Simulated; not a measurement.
# C11H24 at 11 levels of theory: results, times and hardware

C11H24 (SMILES CCCCCCCCCCC) has 35 atoms, and is taken here as neutral and with spin multiplicity 1. A run at the CCSD(T)/def2-TZVPP level (677 basis functions) took 5.1 min, on one NVIDIA H100 GPU and 11 threads of an AMD EPYC 7R13 (Zen 3). Every run below took under ten minutes.

Neighbour distances: C–C 1.52 to 1.53 Å, C–H 1.09 to 1.10 Å. Single points, run with an electronic-structure code. Each run used one NVIDIA H100 GPU and 11 threads of an AMD EPYC 7R13 (Zen 3).

| Method | Basis | Energy (hartree) | Correlation energy (hartree) | HOMO–LUMO gap (eV) | Dipole (D) | Wall time | Notes |
| --- | --- | --- | --- | --- | --- | --- | --- |
| LDA | def2-TZVPP (677 functions) | −429.65802 | – | 7.17 | – | 21 s |  |
| BLYP-D4 | def2-TZVPP (677 functions) | −433.57336 | – | 7.30 | – | 19 s |  |
| B97M-V | def2-TZVPP (677 functions) | −433.81886 | – | 7.87 | – | 26 s |  |
| r²SCAN-D4 | def2-TZVPP (677 functions) | −433.52676 | – | 8.24 | 0.08 | 20 s | also forces |
| BHLYP-D4 | def2-TZVPP (677 functions) | −433.54530 | – | 11.40 | – | 22 s |  |
| HSE06-D4 | def2-TZVPP (677 functions) | −433.25132 | – | 8.69 | – | 50 s |  |
| PBE0-D4 | def2-TZVPP (677 functions) | −433.28167 | – | 9.47 | – | 22 s |  |
| PBE-QIDH | def2-TZVPP (677 functions) | −433.20829 | – | – | – | 29 s | 11 frozen orbitals |
| MP2 | def2-QZVPP (1347 functions) | −432.77218 | −2.05961 | – | – | 25 s | 11 frozen orbitals |
| RPA@PBE | def2-TZVPP (677 functions) | −433.86642 | −3.27543 | – | – | 30 s | 11 frozen orbitals |
| CCSD(T) | def2-TZVPP (677 functions) | −432.83619 | −2.14390 | – | – | 5.1 min | 11 frozen orbitals |

No ratio to LDA/def2-TZVPP is drawn for the higher levels, because of different settings or a GPU on a shared host. A busy host probably lengthened several of these runs.

The CCSD(T)/def2-TZVPP run was launched with `dft run in.yaml --threads 11 --pin off --events-out ev --progress --plain --max-ram 174080MiB --backend cuda --devices 0, --max-vram 75GiB`.

Each time is the wall time of a single run on a host shared with other jobs, which makes it rough. The program was a development build of December 2026, and later builds may differ in speed. Unless noted, its times include a search for a lower state from other starts. Results belong to these settings; their convergence is not shown here.
